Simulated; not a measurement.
How long does r²SCAN take for C3H6BeLi?

C3H6BeLi has 11 atoms, and is taken here as neutral and with spin multiplicity 2. A run at the r²SCAN-D4/def2-SVP level (90 basis functions) finished in 3.6 s, on 2 threads of an Arm Neoverse V1. Every run below took under ten seconds.

Neighbour distances include: C–C 1.35 to 1.39 Å, Be–C 1.80 to 1.94 Å, Li–C 2.19 to 2.30 Å, C–H 1.08 to 1.10 Å. Single points, run with an electronic-structure code. Settings: unrestricted. Each one ran with 2 threads of an Arm Neoverse V1.

Method     Basis                    Energy (hartree)  Wall time  Notes
r²SCAN-D4  def2-SVP (90 functions)  −139.82421        3.6 s      no search from other starts
HF         STO-3G (31 functions)    −137.30404        0.20 s

No ratio is drawn from the two times, since the runs differ in settings.

The r²SCAN-D4/def2-SVP run was launched with:
    dft run input.yaml --threads 2 --pin off --max-ram 4350MiB --events-out events.jsonl --progress --plain --runs-dir runs

Each time is the wall time of a single run on a host shared with other jobs, which makes it rough. The program was a development build of December 2026, and later builds may differ in speed. Unless noted, its times include a search for a lower state from other starts. Results belong to these settings; their convergence is not shown here.
